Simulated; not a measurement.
Timings for SnH4OCl: PBE and r²SCAN

SnH4OCl has 7 atoms, and is taken here as neutral and with spin multiplicity 2. A geometry optimisation at the r²SCAN-D4/def2-SVP level (78 basis functions) took 26 s, on 4 threads of an Arm Neoverse N1. Every run below took under a minute.

Neighbour distances at the start: Sn–O 2.01 Å, Sn–H 1.73 to 1.75 Å, Cl–H 1.33 Å, O–H 0.97 Å. No bond of normal length joins SnH3O and HCl, which come within 3.61 Å. Geometry optimisation, computed with an electronic-structure code. Settings: def2-SVP (78 functions); unrestricted; core potential. r²SCAN-D4 took 26 s on 4 threads of an Arm Neoverse N1. Result: energy −751.88731 hartree, dipole 3.00 D.

Neighbour distances at the start: Sn–O 2.03 Å, Sn–H 1.75 to 1.76 Å, Cl–H 1.34 Å, O–H 0.98 Å. No bond of normal length joins SnH3O and HCl, which come within 2.93 Å. Geometry optimisation, run with an electronic-structure code. Settings: def2-SVP (78 functions); unrestricted; core potential. PBE took 25 s on 2 threads of an Arm Neoverse V1. Result: energy −751.59728 hartree, dipole 1.20 D.

The r²SCAN-D4 run was launched with:
    dft run input.yaml --threads 4 --pin off --max-ram 5120MiB --backend cpu --events-out ev --progress --plain --runs-dir out

Times are wall-clock times, each measured once on a host shared with other jobs, which makes it rough. The program was a development build of December 2026, and later builds may differ in speed. Unless noted, its times include a search for a lower state from other starts. Results belong to these settings; their convergence is not shown here.
